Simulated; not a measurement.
# How long does r²SCANh take for CH5FN?

CH5FN has 8 atoms, and is taken here as neutral and with spin multiplicity 2. A geometry optimisation at the r²SCANh/def2-SVP level (67 basis functions) took 74 s, on 2 threads of an Arm Neoverse N1. Every run below took under five minutes.

Neighbour distances at the start: C–F 1.37 Å, N–H 1.03 Å, C–H 1.09 to 1.10 Å. No bond of normal length joins CH3F and NH2, which come within 2.32 Å. Geometry optimisation, computed with an electronic-structure code. Settings: def2-SVP (67 functions); unrestricted. r²SCANh took 74 s on 2 threads of an Arm Neoverse N1. Result: energy −195.35416 hartree, dipole 0.40 D.

Another geometry was used too. Neighbour distances: C–F 1.36 Å, N–H 1.03 Å, C–H 1.10 Å. No bond of normal length joins CH3F and NH2, which come within 11.06 Å. The geometry need not be a minimum. Single point with forces, run with an electronic-structure code. Settings: def2-TZVP; unrestricted. PBE0-D4 took 11 s on 4 threads of an Arm Neoverse N1. Result: energy −195.48952 hartree.

The r²SCANh/def2-SVP run was launched with `dft run input.yaml --threads 2 --pin off --max-ram 3072MiB --backend cpu --events-out ev --progress --plain --runs-dir out`.

Each time is the wall time of a single run on a host shared with other jobs, which makes it rough. The program was a development build of December 2026, and later builds may differ in speed. Unless noted, its times include a search for a lower state from other starts. Results belong to these settings; their convergence is not shown here.
